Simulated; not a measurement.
The cost of calculations on C5H6BCl

C5H6BCl (SMILES C#CC(BCl)C=C) has 13 atoms, and is taken here as neutral and with spin multiplicity 1. A run at the r²SCAN-D4/def2-SVP level (132 basis functions) took 1.7 s, on 4 threads of an Arm Neoverse V1.

Neighbour distances include: B–Cl 1.69 Å, C–C 1.20 to 1.50 Å, B–C 1.60 Å, C–H 1.05 to 1.10 Å. Single points, run with an electronic-structure code. Hardware for each run: 4 threads of an Arm Neoverse V1.

Method     Basis                     Energy (hartree)  Wall time  Notes
r²SCAN-D4  def2-SVP (132 functions)  −678.64928        1.7 s      no search from other starts
HF         STO-3G (45 functions)     −669.37195        0.18 s

No ratio is drawn from the two times, since the runs differ in settings.

The r²SCAN-D4/def2-SVP run was launched with:
    dft run input.yaml --threads 4 --pin off --max-ram 7830MiB --events-out events.jsonl --progress --plain --runs-dir runs

Each time is the wall time of a single run on a host shared with other jobs, which makes it rough. The program was a development build of December 2026, and later builds may differ in speed. Unless noted, its times include a search for a lower state from other starts. Results belong to these settings; their convergence is not shown here.
